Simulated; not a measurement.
# How long does CCSD(T) take for C2H7O3?

C2H7O3 (SMILES OCC(O)[OH2+]) has 12 atoms, and is taken here with a charge of +1 and with spin multiplicity 1. A run at the CCSD(T)/def2-SVP level (105 basis functions) needed 12 s, on 2 threads of an Arm Neoverse V1. Every run below took under a minute.

Neighbour distances: C–O 1.33 to 1.59 Å, C–C 1.51 Å, O–H 0.97 to 1.00 Å, C–H 1.10 Å. Single points, run with an electronic-structure code. Hardware for each run: 2 threads of an Arm Neoverse V1.
- PBE0 (def2-TZVPD, 257 functions; also forces): 8.4 s; energy −305.60249 hartree, HOMO–LUMO gap 8.96 eV
- MP2 (def2-TZVPP, 253 functions; 5 frozen orbitals): 6.0 s; energy −305.32094 hartree, correlation energy −1.06162 hartree
- CCSD(T) (def2-SVP, 105 functions; 5 frozen orbitals): 12 s; energy −304.79714 hartree, correlation energy −0.90427 hartree

No ratio to PBE0/def2-TZVPD is drawn for MP2/def2-TZVPP or CCSD(T)/def2-SVP, since the runs differ in settings.

Another geometry was used too. Neighbour distances: C–O 1.32 to 1.58 Å, C–C 1.53 Å, O–H 0.96 to 1.01 Å, C–H 1.09 to 1.10 Å. Single point, run with an electronic-structure code. Settings: def2-SVP (105 functions); no search from other starts. r²SCAN-D4 took 1.7 s on 2 threads of an Arm Neoverse V1. Result: energy −305.41291 hartree.

The CCSD(T)/def2-SVP run was launched with `dft run input.yaml --threads 2 --pin off --max-ram 4350MiB --events-out events.jsonl --progress --plain --runs-dir runs`.

Times are wall-clock times, each measured once on a shared host, where other jobs can slow it. The program was a development build of December 2026, and later builds may differ in speed. Unless noted, its times include a search for a lower state from other starts. Results belong to these settings; their convergence is not shown here.
